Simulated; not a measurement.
# The cost of calculations on BeCo2Ge

The system is a crystal of composition BeCo2Ge. A relaxation of cell and atoms at the r²SCAN level (4 atoms, 14×14×14 k mesh) took 90 s, on 1 thread of an Arm Neoverse V1.

Starting cell: 4 atoms, space group Fm-3m, edges of 3.883 Å, angles of 60°, 10.35 Å³ per atom. Relaxations of cell and atoms, computed with an electronic-structure code. Settings: a 14×14×14 k mesh; no spin polarisation. Each run used 1 thread of an Arm Neoverse V1.
- PBE (plane waves to 420 eV with PAW): 25 s; relaxed volume 10.36 Å³/atom, no gap
- r²SCAN (plane waves to 500 eV with PAW): 90 s; relaxed volume 10.05 Å³/atom, no gap

No cost ratio is given, since the runs differ in settings.

The r²SCAN run was launched with `dft run input.yaml --threads 1 --pin off --max-ram 2560MiB --backend cpu --events-out ev --progress --plain --runs-dir out`.

Each time is the wall time of a single run on a shared host, where other jobs can slow it. The program was a development build of December 2026, and later builds may differ in speed. The results hold for the settings shown, and need not be converged.
